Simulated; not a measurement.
# The cost of calculations on AlSi215

The system is a supercell of composition AlSi215 with a charge of −1 per cell. A run at the HSE06 level (216 atoms, 1×1×1 shifted k mesh) finished in 3.5 min, on one NVIDIA GB200 GPU and 8 threads of an Arm Neoverse V2. Every run below took under five minutes.

Cell: 216 atoms, edges of 16.298 Å, angles of 90°, 20.04 Å³ per atom. Single point with forces, populations and analysis of states, run with an electronic-structure code. Settings: plane waves to 420 eV with PAW; a 1×1×1 shifted k mesh; no spin polarisation; symmetry off. HSE06 took 3.5 min on one NVIDIA GB200 GPU and 8 threads of an Arm Neoverse V2. Result: gap 1.44 eV, largest force 0.010 eV/Å.

Starting cell: 216 atoms, edges of 16.298 Å, angles of 90°, 20.04 Å³ per atom. Its atoms' positions may differ from those above. Relaxation of the atoms, run with an electronic-structure code. Further output: populations. Settings: plane waves to 420 eV with PAW; a 1×1×1 shifted k mesh; no spin polarisation; symmetry off. PBEsol took 9.8 s on one NVIDIA GB200 GPU and 8 threads of an Arm Neoverse V2. Result: gap 0.76 eV.

The HSE06 run was launched with `dft run in.yaml --threads 8 --pin off --max-ram 118750MiB --runs-dir r --events-out ev --progress --plain --backend cuda --devices 0, --max-vram 170GiB`.

Each time is the wall time of a single run on a host shared with other jobs, which makes it rough. Other jobs may have used the GPU too. The times of the program are those of a development build of December 2026. Gaps lie between the cell's highest filled and lowest empty level on the k mesh. The results hold for the settings shown, and need not be converged.
